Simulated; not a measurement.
# What PBE and CCSD(T) cost for C4Ru

C4Ru has 5 atoms, and is taken here as neutral and with spin multiplicity 5, which need not be its ground state. A run at the CCSD(T)/def2-TZVPP level (180 basis functions) needed 13 min, on 4 threads of an Arm Neoverse V1, building on an earlier run.

Neighbour distances: Ru–C 1.91 to 2.37 Å, C–C 1.33 to 1.67 Å. Single points, computed with an electronic-structure code. Settings: unrestricted; no search from other starts. Hardware for each run: 4 threads of an Arm Neoverse V1.

| Method | Basis | Energy (hartree) | Correlation energy (hartree) | Wall time | Notes |
| --- | --- | --- | --- | --- | --- |
| BLYP-D4 | def2-TZVP (164 functions) | −247.02929 | – | 3.2 s | core potential; started from an earlier run |
| PBE-D4 | def2-TZVP (164 functions) | −246.92887 | – | 3.0 s | core potential; started from an earlier run |
| r²SCAN-D4 | def2-TZVP (164 functions) | −247.03380 | – | 6.5 s | core potential; started from an earlier run |
| HF | STO-3G (47 functions) | −4547.03248 | – | 0.55 s |  |
| LC-ωPBE | def2-TZVP (164 functions) | −246.91926 | – | 8.5 s | core potential; started from an earlier run |
| PBE0-D4 | def2-TZVP (164 functions) | −246.87168 | – | 7.5 s | core potential; started from an earlier run |
| MP2 | def2-TZVP (164 functions) | −246.31860 | −0.97838 | 3.9 s | 4 frozen orbitals; core potential; started from an earlier run |
| CCSD(T) | def2-TZVPP (180 functions) | −246.53597 | −1.19275 | 13 min | 4 frozen orbitals; core potential; started from an earlier run |

No ratio to PBE-D4/def2-TZVP is drawn for the higher levels, because of different settings or a start from an earlier run. ⟨S²⟩ of the unrestricted determinant reaches 7.54, against 6.00 for a pure spin state. The T1 diagnostic reaches 0.070, so coupled cluster is less dependable here than usual.

The CCSD(T)/def2-TZVPP run was launched with `dft run in.yaml --threads 4 --pin off --events-out ev --progress --plain --max-ram 4787MiB`.

Each time is the wall time of a single run on a shared host, where other jobs can slow it. The times of the program are those of a development build of December 2026. The results hold for the settings shown, and need not be converged.
